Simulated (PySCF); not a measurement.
# C5H10GeSi: results and run times by method

C5H10GeSi (SMILES [SiH3][C]1([GeH3])C=CC=C1) has 17 atoms, and is taken here as neutral and with spin multiplicity 1. An NMR calculation at the B3LYP/pcSseg-1 level (200 basis functions) needed 39 s in PySCF, on 1 thread of an Arm Neoverse V1. Every run below took under a minute.

Neighbour distances include: Ge–C 1.98 Å, Si–C 1.90 Å, C–C 1.36 to 1.48 Å, Ge–H 1.54 Å. NMR calculation, computed with PySCF 2.14.0 (with in-house routines). Settings: pcSseg-1 (200 functions); density fitting. B3LYP took 39 s on 1 thread of an Arm Neoverse V1. Result: mean C shielding 56.1 ppm, mean H shielding 26.31 ppm, HOMO–LUMO gap 5.47 eV.

Neighbour distances include: Ge–C 1.98 Å, Si–C 1.90 Å, C–C 1.36 to 1.48 Å, Ge–H 1.54 Å. NMR calculation, computed with PySCF 2.14.0 (with in-house routines). Settings: pcSseg-1 (200 functions); density fitting; continuum solvent, chloroform. PBE took 23 s on 1 thread of an Arm Neoverse V2. Result: mean C shielding 58.7 ppm, mean H shielding 25.95 ppm, HOMO–LUMO gap 4.02 eV.

Each time is the wall time of a single run on a shared host, where other jobs can slow it. Results belong to these settings; their convergence is not shown here.
